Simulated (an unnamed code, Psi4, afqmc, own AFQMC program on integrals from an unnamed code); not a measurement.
# What PBE cost for TiO2

TiO2 has 3 atoms, and is taken here as neutral and with spin multiplicity 3, which need not be its ground state. A run at the AFQMC/CISD/def2-TZVP level (107 basis functions) finished in afqmc, building on an earlier run.

Neighbour distances: Ti–O 1.78 to 1.90 Å. Single points, run with the unnamed code. Settings: def2-SVP (59 functions); unrestricted. Each one ran with 1 thread of an AMD EPYC 7R13 (Zen 3).

| Method | Energy (hartree) | Correlation energy (hartree) | Wall time | Notes |
| --- | --- | --- | --- | --- |
| PBE | −999.26039 | – | 17 s |  |
| r²SCAN | −999.52583 | – | 36 s |  |
| HF | −997.87232 | – | 44 s |  |
| B3LYP | −999.63076 | – | 11 s |  |
| PBE0 | −999.24843 | – | 4.6 s |  |
| ωB97M-V | −999.50329 | – | 19 s |  |
| B2PLYP | −999.24293 | – | 55 s | 11 frozen orbitals |
| RPA@PBE | −998.50457 | −0.76696 | 17 s | 11 frozen orbitals |

No ratio to PBE is drawn for the higher levels, because of searches for a lower state. ⟨S²⟩ of the unrestricted determinant reaches 2.78, against 2.00 for a pure spin state.

Another geometry was used too. Neighbour distances: Ti–O 1.63 Å. Single points, computed with Psi4 1.11. Settings: aug-cc-pVDZ (105 functions); unrestricted.

| Method | Energy (hartree) | Correlation energy (hartree) | Dipole (D) | Notes |
| --- | --- | --- | --- | --- |
| revPBE | −999.79351 | – | 3.11 |  |
| HF | −998.10844 | – | 6.23 |  |
| ωB97M-V | −999.79768 | – | 4.44 |  |
| DSD-PBEP86 | −999.19551 | – | – | 7 frozen orbitals |
| MP2 | −998.79435 | −0.68591 | – | 7 frozen orbitals |
| MP3 | −998.77943 | −0.67099 | – | 7 frozen orbitals |

With matching settings and hardware, MP3 took about as long as DSD-PBEP86. No ratio to DSD-PBEP86 is drawn for MP2, since the runs differ in hardware and settings. ⟨S²⟩ of the unrestricted determinant reaches 2.26, against 2.00 for a pure spin state.

Another geometry was used too. Neighbour distances: Ti–O 1.62 Å. The geometry need not be a minimum. Single point, run with afqmc (an in-house AFQMC program). Settings: def2-TZVP (107 functions); unrestricted; 16 correlated electrons; integrals made beforehand. AFQMC/CISD (phaseless, with the CISD trial state; statistical error 0.50 millihartree) result: energy −998.74493 hartree.

The geometry is the same as just above. Single points, computed with the unnamed code. Settings: unrestricted.

| Method | Basis | Energy (hartree) | Correlation energy (hartree) | Wall time | Hardware | Notes |
| --- | --- | --- | --- | --- | --- | --- |
| PBE | def2-TZVP (107 functions) | −999.58521 | – | 16 s | 1 thread, AMD EPYC 7R13 (Zen 3) |  |
| CCSD(T) | def2-TZVPP (126 functions) | −998.75642 | −0.62280 | 27 s | 1 × NVIDIA H100 + 1 thread, AMD EPYC 7R13 (Zen 3) | 11 frozen orbitals |

⟨S²⟩ of the unrestricted determinant reaches 2.30, against 2.00 for a pure spin state. The T1 diagnostic reaches 0.075, so coupled cluster is less dependable here than usual.

The AFQMC/CISD/def2-TZVP run was launched with `afqmc ham --method phaseless --trial cisd --walkers 1800 --populations 20 --least-time 60 --time-step 0.005 --steps-per-block 50 --equilibration-blocks 40 --max-blocks 4000 --target-error 0.00024 --factor-cut 1e-05 --start spin_pure --seed 2333 --release-times 0.24,0.6,1.2,1.8,2.6 --release-step 0.04 --release-every 4 --taylor-order 6`.

Times are wall-clock times, each measured once on a shared host, where other jobs can slow it. Other jobs may have used the GPU too. The unnamed code was a development build of December 2026, and later builds may differ in speed. Unless noted, its times include a search for a lower state from other starts. Results belong to these settings; their convergence is not shown here.
